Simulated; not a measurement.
# Timings for Ga95SiN96: r²SCAN and HSE06

The system is a supercell of composition Ga95SiN96 with a charge of +1 per cell. A run at the HSE06 level (192 atoms, 1×1×1 shifted k mesh) finished in 3.7 min, on one NVIDIA GB200 GPU and 8 threads of an Arm Neoverse V2. Every run below took under five minutes.

Cell: 192 atoms, edges of 12.731, 16.538 and 10.371 Å, angles of 90°, 11.37 Å³ per atom. Single points with forces, populations and analysis of states, computed with an electronic-structure code. Settings: a 1×1×1 shifted k mesh; no spin polarisation; symmetry off. Each run used one NVIDIA GB200 GPU and 8 threads of an Arm Neoverse V2.

| Method | Basis | Gap (eV) | Largest force (eV/Å) | Wall time |
| --- | --- | --- | --- | --- |
| r²SCAN | PAW, 500 eV | 3.16 | 0.118 | 13 s |
| HSE06 | PAW, 420 eV | 4.00 | 0.148 | 3.7 min |

No ratio is drawn from the two times, since the runs differ in settings.

The HSE06 run was launched with `dft run in.yaml --threads 8 --pin off --max-ram 118750MiB --runs-dir r --events-out ev --progress --plain --backend cuda --devices 0, --max-vram 170GiB`.

Times are wall-clock times, each measured once on a host shared with other jobs, which makes it rough. Other jobs may have used the GPU too. The times of the program are those of a development build of December 2026. Gaps lie between the cell's highest filled and lowest empty level on the k mesh. Results belong to these settings; their convergence is not shown here.
